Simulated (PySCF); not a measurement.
# The cost of calculations on YH2O2

YH2O2 has 5 atoms, and is taken here with a charge of +1 and with spin multiplicity 1. A run at the CAM-B3LYP level (69 basis functions) finished in 2.3 s in PySCF, on 2 threads of an Arm Neoverse V1, building on an earlier run. Every run below took under ten seconds.

Neighbour distances: Y–O 1.94 Å, O–H 0.96 Å. Single points with forces, run with PySCF 2.14.0. Settings: Y def2-SVP with ECP28, O def2-SVP, H def2-SVP (69 functions); density fitting; started from an earlier run. Each one ran with 2 threads of an Arm Neoverse V1.

| Method | Energy (hartree) | HOMO–LUMO gap (eV) | Wall time |
| --- | --- | --- | --- |
| M06-L | −189.73621 | 5.46 | 2.8 s |
| CAM-B3LYP | −189.65735 | 8.80 | 2.3 s |

No ratio is drawn from the two times, because of a start from an earlier run.

The CAM-B3LYP run was launched with `OMP_NUM_THREADS=2 python run.py`.

Times are wall-clock times, each measured once on a host shared with other jobs, which makes it rough. The results hold for the settings shown, and need not be converged.
